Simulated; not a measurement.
# C5H4O2: results and run times by method

C5H4O2 (SMILES O=Cc1ccco1) has 11 atoms, and is taken here as neutral and with spin multiplicity 3, which need not be its ground state. A run at the CCSD(T)/def2-SVP level (118 basis functions) finished in 11 min, on 1 thread of an Arm Neoverse V2.

Neighbour distances: C–O 1.21 to 1.36 Å, C–C 1.36 to 1.45 Å, C–H 1.08 to 1.11 Å. Single points, computed with an electronic-structure code. Settings: def2-SVP (118 functions); unrestricted. Hardware for each run: 1 thread of an Arm Neoverse V2.

| Method | Energy (hartree) | Correlation energy (hartree) | Wall time | Notes |
| --- | --- | --- | --- | --- |
| BLYP | −342.88401 | – | 38 s |  |
| revPBE | −342.89505 | – | 40 s |  |
| r²SCAN | −342.79740 | – | 85 s |  |
| HF | −341.00806 | – | 20 s |  |
| B3LYP | −342.97709 | – | 2.0 min |  |
| PBE0 | −342.59553 | – | 49 s |  |
| ωB97M-V | −342.85071 | – | 5.1 min |  |
| MP2 | −341.93153 | −0.92347 | 20 s | 7 frozen orbitals |
| CCSD(T) | −342.03341 | −1.02536 | 11 min | 7 frozen orbitals |

No ratio to BLYP is drawn for the higher levels, because of different settings or searches for a lower state. ⟨S²⟩ of the unrestricted determinant reaches 2.29, against 2.00 for a pure spin state. MP2 gives 90 % of the correlation energy of CCSD(T).

The CCSD(T) run was launched with `dft run job.yaml --threads 1 --pin off --max-ram 3480MiB --events-out events.jsonl --progress --plain --runs-dir runs`.

Each time is the wall time of a single run on a shared host, where other jobs can slow it. The program was a development build of December 2026, and later builds may differ in speed. Unless noted, its times include a search for a lower state from other starts. Results belong to these settings; their convergence is not shown here.
